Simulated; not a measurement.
What LDA and CCSD(T) cost for C2H2FIO

C2H2FIO (SMILES OC=C(F)I) has 7 atoms, and is taken here as neutral and with spin multiplicity 1. A run at the CCSD(T)/def2-TZVPP level (202 basis functions) needed 2.1 min, on 4 threads of an Arm Neoverse V2. Every run below took under five minutes.

Neighbour distances include: C–I 2.07 Å, C–F 1.33 Å, C–O 1.34 Å, C–C 1.33 Å. Single points, run with an electronic-structure code. Settings: core potential. Each run used 4 threads of an Arm Neoverse V2.

Method     Basis                       Energy (hartree)  Correlation energy (hartree)  HOMO–LUMO gap (eV)  Dipole (D)  Wall time  Notes
LDA        def2-TZVPP (202 functions)  −547.97948        –                             3.50                –           1.0 s
BLYP-D4    def2-TZVPP (202 functions)  −550.17241        –                             3.47                –           1.6 s
B97M-V     def2-TZVPP (202 functions)  −550.18369        –                             4.07                –           8.0 s
r²SCAN-D4  def2-TZVPP (202 functions)  −550.25328        –                             3.96                0.79        4.0 s      also forces
BHLYP-D4   def2-TZVPP (202 functions)  −550.08890        –                             7.69                –           3.1 s
HSE06-D4   def2-TZVPP (202 functions)  −549.99664        –                             4.88                –           2.5 s
PBE0-D4    def2-TZVPP (202 functions)  −550.00972        –                             5.66                –           2.3 s
PBE-QIDH   def2-TZVPP (202 functions)  −549.81227        –                             –                   –           4.7 s      8 frozen orbitals
MP2        def2-QZVPP (370 functions)  −549.46459        −1.53498                      –                   –           14 s       8 frozen orbitals
RPA@PBE    def2-TZVPP (202 functions)  −549.69656        −1.83999                      –                   –           4.9 s      8 frozen orbitals
CCSD(T)    def2-TZVPP (202 functions)  −549.24063        −1.32359                      –                   –           2.1 min    8 frozen orbitals

With matching settings and hardware, PBE-QIDH/def2-TZVPP took about 4.7 times as long as LDA/def2-TZVPP, RPA@PBE/def2-TZVPP about 4.9 times and CCSD(T)/def2-TZVPP about 130 times. No ratio to LDA/def2-TZVPP is drawn for r²SCAN-D4/def2-TZVPP or MP2/def2-QZVPP, since the runs differ in settings.

Each time is the wall time of a single run on a shared host, where other jobs can slow it. The times of the program are those of a development build of December 2026. Unless noted, its times include a search for a lower state from other starts. The results hold for the settings shown, and need not be converged.
